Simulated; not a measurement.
# How long does r²SCAN take for GaSiNH2O?

GaSiNH2O has 6 atoms, and is taken here as neutral and with spin multiplicity 1. A run at the r²SCAN-D4/def2-SVP level (88 basis functions) finished in 1.6 s, on 2 threads of an Arm Neoverse V2. Every run below took under ten seconds.

Neighbour distances: Si–O 1.59 Å, Si–N 1.56 Å, O–H 0.99 Å. No bond of normal length joins Ga, SiNHO and H, which come within 1.59 Å. Single points, computed with an electronic-structure code. Hardware for each run: 2 threads of an Arm Neoverse V2.

| Method | Basis | Energy (hartree) | HOMO–LUMO gap (eV) | Wall time | Notes |
| --- | --- | --- | --- | --- | --- |
| r²SCAN-D4 | def2-SVP (88 functions) | −2344.84357 | 2.67 | 1.6 s | no search from other starts |
| HF | STO-3G (39 functions) | −2314.87631 | – | 0.70 s |  |

No ratio is drawn from the two times, since the runs differ in settings.

The r²SCAN-D4/def2-SVP run was launched with `dft run input.yaml --threads 2 --pin off --max-ram 4350MiB --events-out events.jsonl --progress --plain --runs-dir runs`.

Each time is the wall time of a single run on a host shared with other jobs, which makes it rough. The times of the program are those of a development build of December 2026. Unless noted, its times include a search for a lower state from other starts. The results hold for the settings shown, and need not be converged.
